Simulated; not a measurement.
# HgCd3O4 at 2 levels of theory: results, times and hardware

The system is a crystal of composition HgCd3O4. A run at the r²SCAN level (8 atoms, 8×8×8 k mesh) needed 42 s, on 2 threads of an Arm Neoverse V2. Every run below took under a minute.

Cell: 8 atoms, space group I-42m, edges of 6.254 Å, angles of 131.8°, 131.8° and 70.6°, 16.66 Å³ per atom. Single points with forces, stress and bands on a path, computed with an electronic-structure code. Settings: an 8×8×8 k mesh; no spin polarisation. Each run used 2 threads of an Arm Neoverse V2.
- PBE (plane waves to 420 eV with PAW): 21 s; no gap, pressure 3.7 GPa, largest force 0.014 eV/Å
- r²SCAN (plane waves to 500 eV with PAW): 42 s; no gap, pressure 0.0 GPa, largest force 0.001 eV/Å

No ratio is drawn from the two times, since the runs differ in settings.

The r²SCAN run was launched with `dft run input.yaml --threads 2 --pin off --max-ram 3686MiB --backend cpu --events-out ev --progress --plain --runs-dir out`.

Times are wall-clock times, each measured once on a shared host, where other jobs can slow it. The program was a development build of December 2026, and later builds may differ in speed. The results hold for the settings shown, and need not be converged.
